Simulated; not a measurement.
# The cost of calculations on C3H4BFN2

C3H4BFN2 (SMILES Bc1[nH]ncc1F) has 11 atoms, and is taken here as neutral and with spin multiplicity 1. A run at the r²SCAN-D4/def2-SVP level (118 basis functions) finished in 2.3 s, on 2 threads of an Intel Xeon Platinum 8259CL (Cascade Lake).

Neighbour distances include: C–F 1.33 Å, N–N 1.32 Å, C–N 1.33 to 1.37 Å, C–C 1.39 to 1.40 Å. Single points, computed with an electronic-structure code. Hardware for each run: 2 threads of an Intel Xeon Platinum 8259CL (Cascade Lake).
- r²SCAN-D4 (def2-SVP, 118 functions; no search from other starts): 2.3 s; energy −350.42978 hartree, HOMO–LUMO gap 3.88 eV
- HF (STO-3G, 39 functions): 0.32 s; energy −344.39019 hartree

No ratio is drawn from the two times, since the runs differ in settings.

The r²SCAN-D4/def2-SVP run was launched with `dft run input.yaml --threads 2 --pin off --max-ram 5220MiB --events-out events.jsonl --progress --plain --runs-dir runs`.

Times are wall-clock times, each measured once on a shared host, where other jobs can slow it. The program was a development build of December 2026, and later builds may differ in speed. Unless noted, its times include a search for a lower state from other starts. Results belong to these settings; their convergence is not shown here.
